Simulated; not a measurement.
# How long does CCSD(T) take for ZrGeH3OCl3?

ZrGeH3OCl3 has 9 atoms, and is taken here as neutral and with spin multiplicity 1. A run at the CCSD(T)/def2-TZVPP level finished in 2.0 min, on 8 threads of an Intel Xeon 6975P-C (Granite Rapids). Every run below took under five minutes.

Neighbour distances include: Zr–Ge 3.68 Å, Zr–Cl 2.35 Å, Zr–O 1.88 Å, Ge–O 1.80 Å. Single points, computed with an electronic-structure code. Settings: def2-TZVPP; core potential. Hardware for each run: 8 threads of an Intel Xeon 6975P-C (Granite Rapids).

| Method | Energy (hartree) | Dipole (D) | Wall time | Notes |
| --- | --- | --- | --- | --- |
| LDA | −3573.82488 | 3.85 | 1.4 s | also forces |
| PBE-D4 | −3581.16445 | 3.77 | 1.6 s | also forces |
| B97M-V | −3581.35823 | 3.65 | 5.1 s | also forces |
| r²SCAN-D4 | −3582.00184 | 3.82 | 3.0 s | also forces |
| B3LYP-D4 | −3582.23140 | 3.79 | 3.7 s | also forces |
| PBE0-D4 | −3581.30160 | 3.82 | 3.2 s | also forces |
| ωB97M-V | −3581.81081 | 3.82 | 7.5 s | also forces |
| PBE-QIDH | −3580.65390 | – | 4.2 s |  |
| MP2 | −3578.84462 | – | 3.0 s |  |
| CCSD(T) | −3578.95321 | – | 2.0 min |  |

At the same numerical settings on the same kind of machine, r²SCAN-D4 took about 1.8 times as long as PBE-D4, and ωB97M-V about 4.5 times. No ratio to PBE-D4 is drawn for PBE-QIDH, MP2 or CCSD(T), since the runs differ in settings.

The CCSD(T) run was launched with `dft run input.yaml --threads 8 --pin off --max-ram 18432MiB --backend cpu --events-out ev --progress --plain --runs-dir out`.

Each time is the wall time of a single run on a shared host, where other jobs can slow it. The program was a development build of December 2026, and later builds may differ in speed. Unless noted, its times include a search for a lower state from other starts. Results belong to these settings; their convergence is not shown here.
